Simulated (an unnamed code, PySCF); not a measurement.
# How long does CCSD(T) take for Ge3H8?

Ge3H8 has 11 atoms, and is taken here as neutral and with spin multiplicity 1. A run at the CCSD(T)/def2-SVP level (136 basis functions) took 24 s in the unnamed code, on 4 threads of an Arm Neoverse V1, building on an earlier run.

Neighbour distances: Ge–Ge 2.42 Å, Ge–H 1.54 Å. Single points, run with the unnamed code. Settings: no search from other starts; started from an earlier run. Each run used 4 threads of an Arm Neoverse V1.

| Method | Basis | Energy (hartree) | Correlation energy (hartree) | HOMO–LUMO gap (eV) | Wall time | Notes |
| --- | --- | --- | --- | --- | --- | --- |
| BLYP-D4 | def2-TZVP (192 functions) | −6235.97851 | – | 5.86 | 2.5 s |  |
| PBE-D4 | def2-TZVP (192 functions) | −6234.86090 | – | 5.97 | 2.5 s |  |
| r²SCAN-D4 | def2-TZVP (192 functions) | −6235.79213 | – | 6.51 | 4.9 s |  |
| HF | def2-TZVP (192 functions) | −6230.75931 | – | 13.25 | 2.9 s |  |
| HSE06-D4 | def2-TZVP (192 functions) | −6235.03504 | – | 7.07 | 4.5 s |  |
| ωB97M-V | def2-TZVP (192 functions) | −6235.43828 | – | 11.48 | 12 s |  |
| ωB97X-V | def2-TZVP (192 functions) | −6235.25162 | – | 11.92 | 9.5 s |  |
| MP2 | def2-TZVP (192 functions) | −6231.53058 | −0.77120 | – | 3.8 s | 27 frozen orbitals |
| RPA@PBE | def2-TZVP (192 functions) | −6231.94031 | −1.26490 | – | 4.8 s | 27 frozen orbitals |
| CCSD(T) | def2-SVP (136 functions) | −6230.73007 | −0.76356 | – | 24 s | 27 frozen orbitals |

No ratio to PBE-D4/def2-TZVP is drawn for the higher levels, because of different settings or a start from an earlier run.

Another geometry was used too. Neighbour distances: Ge–Ge 2.44 Å, Ge–H 1.54 Å. Single points, computed with PySCF 2.14.0. Settings: density fitting. Each run used 4 threads of an Intel Xeon Platinum 8259CL (Cascade Lake).

| Method | Basis | Energy (hartree) | Correlation energy (hartree) | HOMO–LUMO gap (eV) | Dipole (D) | Notes |
| --- | --- | --- | --- | --- | --- | --- |
| PBE-D4 | def2-TZVPP (256 functions) | −6234.86330 | – | 5.85 | 0.05 |  |
| r²SCAN-D4 | def2-TZVPP (256 functions) | −6235.79422 | – | 6.39 | 0.04 |  |
| ωB97M-V | def2-TZVPP (256 functions) | −6235.44009 | – | 11.33 | 0.05 |  |
| B2PLYP | def2-TZVPP (256 functions) | −6234.70276 | – | – | – | 27 frozen orbitals |
| MP2 | cc-pVTZ (241 functions) | −6231.50054 | −0.62247 | – | – | 27 frozen orbitals |
| CCSD(T) | cc-pVDZ (121 functions) | −6231.10203 | −0.44389 | – | – | 27 frozen orbitals |

The CCSD(T)/def2-SVP run was launched with `dft run in.yaml --threads 4 --pin off --events-out ev --progress --plain --max-ram 3916MiB`.

Times are wall-clock times, each measured once on a shared host, where other jobs can slow it. The unnamed code was a development build of December 2026, and later builds may differ in speed. Results belong to these settings; their convergence is not shown here.
